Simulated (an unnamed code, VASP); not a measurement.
# Timings for CaIrO3: PBE and r²SCAN

The system is a crystal of composition CaIrO3. A run at the r²SCAN level (10 atoms, 6×6×3 k mesh) took 30 min in VASP, with 1 MPI rank on an AMD EPYC 7R43 (Zen 3).

Cell: 10 atoms, space group Cmcm, edges of 5.168, 5.168 and 7.277 Å, angles of 90°, 90° and 144.8°, 11.21 Å³ per atom. Single point with forces, stress and fields on a grid, run with VASP 6.6.1. Settings: plane waves to 660 eV with PAW (Ca_sv, Ir, O); a 6×6×3 k mesh; no spin polarisation. r²SCAN took 30 min with 1 MPI rank on an AMD EPYC 7R43 (Zen 3). Result: no gap, pressure 4.2 GPa, largest force 0.210 eV/Å.

The time of r²SCAN includes a first step with PBE, which took 7.6 min.

Another cell: 10 atoms, edges of 5.158, 5.158 and 7.263 Å, angles of 90°, 90° and 144.8°, 11.14 Å³ per atom. Single point with forces and stress, computed with the unnamed code. Settings: plane waves to 420 eV with PAW; a 6×6×3 k mesh; no spin polarisation; PBE. Result: no gap, pressure 8.4 GPa, largest force 0.711 eV/Å.

The forces show that the atoms are well away from equilibrium.

Each step of the r²SCAN run was launched with `mpirun -np 1 vasp_std > vasp.out`.

Each time is the wall time of a single run on a shared host, where other jobs can slow it. Results belong to these settings; their convergence is not shown here.
